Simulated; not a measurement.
# How long does CCSD(T) take for C5H12AuN?

C5H12AuN has 19 atoms, and is taken here as neutral and with spin multiplicity 1. A run at the CCSD(T)/def2-SVP level (176 basis functions) needed 2.0 min, on 4 threads of an Intel Xeon Platinum 8259CL (Cascade Lake), building on an earlier run.

Neighbour distances: Au–C 2.06 to 2.15 Å, C–N 1.16 to 1.41 Å, C–H 1.10 Å. Single points, computed with an electronic-structure code. Settings: core potential. Each one ran with 4 threads of an Intel Xeon Platinum 8259CL (Cascade Lake).

| Method | Basis | Energy (hartree) | Correlation energy (hartree) | HOMO–LUMO gap (eV) | Dipole (D) | Wall time | Notes |
| --- | --- | --- | --- | --- | --- | --- | --- |
| PBE-D4 | def2-TZVP (298 functions) | −387.98729 | – | 3.27 | – | 4.1 s | no search from other starts; started from an earlier run |
| r²SCAN-D4 | def2-TZVP (298 functions) | −388.18403 | – | 3.63 | – | 7.5 s | no search from other starts; started from an earlier run |
| HF | def2-SVPD (251 functions) | −385.25936 | – | – | – | 2.9 s |  |
| B3LYP-D4 | def2-TZVP (298 functions) | −388.35397 | – | 4.72 | – | 7.5 s | no search from other starts; started from an earlier run |
| BHLYP-D4 | def2-TZVP (298 functions) | −387.96456 | – | 6.99 | – | 7.0 s | no search from other starts; started from an earlier run |
| PBE0-D4 | def2-TZVP (298 functions) | −387.96060 | – | 5.17 | 6.75 | 12 s | no search from other starts; started from an earlier run; also forces |
| MP2 | def2-TZVP (298 functions) | −387.10256 | −1.55741 | – | – | 9.5 s | 6 frozen orbitals; no search from other starts; started from an earlier run |
| RPA@PBE | def2-TZVP (298 functions) | −387.81711 | −2.35734 | – | – | 14 s | 6 frozen orbitals; no search from other starts; started from an earlier run |
| CCSD(T) | def2-SVP (176 functions) | −386.63699 | −1.38764 | – | – | 2.0 min | 6 frozen orbitals; no search from other starts; started from an earlier run |

No ratio to PBE-D4/def2-TZVP is drawn for the higher levels, because of different settings or a start from an earlier run.

The CCSD(T)/def2-SVP run was launched with `dft run in.yaml --threads 4 --pin off --events-out ev --progress --plain --max-ram 4787MiB`.

Times are wall-clock times, each measured once on a host shared with other jobs, which makes it rough. The times of the program are those of a development build of December 2026. Unless noted, its times include a search for a lower state from other starts. Results belong to these settings; their convergence is not shown here.
